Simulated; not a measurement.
# Timings for CAgGaO2: HF and r²SCAN

CAgGaO2 has 5 atoms, and is taken here as neutral and with spin multiplicity 1. A run at the r²SCAN-D4/def2-SVP level (105 basis functions) needed 2.5 s, on 2 threads of an Arm Neoverse V1. Every run below took under ten seconds.

Neighbour distances include: Ag–O 2.24 to 2.42 Å, Ag–C 2.74 Å, Ga–O 2.04 Å, Ga–C 2.18 Å. Single points, computed with an electronic-structure code. Each one ran with 2 threads of an Arm Neoverse V1.

| Method | Basis | Energy (hartree) | Wall time | Notes |
| --- | --- | --- | --- | --- |
| r²SCAN-D4 | def2-SVP (105 functions) | −2259.92928 | 2.5 s | no search from other starts; core potential |
| HF | STO-3G (60 functions) | −7232.42751 | 4.8 s |  |

No ratio is drawn from the two times, since the runs differ in settings.

The r²SCAN-D4/def2-SVP run was launched with `dft run input.yaml --threads 2 --pin off --max-ram 4350MiB --events-out events.jsonl --progress --plain --runs-dir runs`.

Each time is the wall time of a single run on a shared host, where other jobs can slow it. The program was a development build of December 2026, and later builds may differ in speed. Unless noted, its times include a search for a lower state from other starts. The results hold for the settings shown, and need not be converged.
